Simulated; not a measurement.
# How long does r²SCAN take for CH5FSi2?

CH5FSi2 (SMILES [CH2][Si+](F)[SiH3]) has 9 atoms, and is taken here with a charge of +1 and with spin multiplicity 2. A run at the r²SCAN-D4/def2-SVP level (89 basis functions) needed 4.2 s, on 1 thread of an Intel Xeon Platinum 8259CL (Cascade Lake). Every run below took under ten seconds.

Neighbour distances include: Si–Si 2.38 Å, Si–F 1.59 Å, Si–C 1.83 Å, Si–H 1.46 to 1.47 Å. Single points, run with an electronic-structure code. Settings: unrestricted. Each one ran with 1 thread of an Intel Xeon Platinum 8259CL (Cascade Lake).
- r²SCAN-D4 (def2-SVP, 89 functions; no search from other starts): 4.2 s; energy −719.21536 hartree
- HF (STO-3G, 33 functions): 0.46 s; energy −709.35568 hartree

No ratio is drawn from the two times, since the runs differ in settings.

The r²SCAN-D4/def2-SVP run was launched with `dft run input.yaml --threads 1 --pin off --max-ram 2610MiB --events-out events.jsonl --progress --plain --runs-dir runs`.

Times are wall-clock times, each measured once on a shared host, where other jobs can slow it. The program was a development build of December 2026, and later builds may differ in speed. Unless noted, its times include a search for a lower state from other starts. The results hold for the settings shown, and need not be converged.
